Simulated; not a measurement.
# Timings for Ti3Al: PBE, PBE0 and more

Ti3Al has 4 atoms, and is taken here as neutral and with spin multiplicity 4, which need not be its ground state. A run at the PBE0-D4/def2-TZVP level (172 basis functions) finished in 49 s, on 4 threads of an Arm Neoverse V2, building on an earlier run. Every run below took under five minutes.

Neighbour distances: Ti–Ti 2.46 to 2.76 Å, Ti–Al 2.64 to 2.69 Å. Single points, run with an electronic-structure code. Settings: unrestricted; no search from other starts. Each one ran with 4 threads of an Arm Neoverse V2.
- PBE-D4 (def2-TZVP, 172 functions; started from an earlier run): 12 s; energy −2789.89048 hartree
- r²SCAN-D4 (def2-TZVP, 172 functions; started from an earlier run): 58 s; energy −2790.53012 hartree
- HF (STO-3G, 63 functions): 2.7 s; energy −2757.89107 hartree
- CAM-B3LYP-D4 (def2-TZVP, 172 functions; started from an earlier run): 72 s; energy −2790.67033 hartree
- PBE0-D4 (def2-TZVP, 172 functions; started from an earlier run): 49 s; energy −2789.90836 hartree
- ωB97M-V (def2-TZVP, 172 functions; started from an earlier run): 3.1 min; energy −2790.39985 hartree

No ratio to PBE-D4/def2-TZVP is drawn for the higher levels, because of a start from an earlier run. ⟨S²⟩ of the unrestricted determinant reaches 5.68, against 3.75 for a pure spin state.

The PBE0-D4/def2-TZVP run was launched with `dft run in.yaml --threads 4 --pin off --events-out ev --progress --plain --max-ram 4787MiB`.

Each time is the wall time of a single run on a host shared with other jobs, which makes it rough. The program was a development build of December 2026, and later builds may differ in speed. The results hold for the settings shown, and need not be converged.
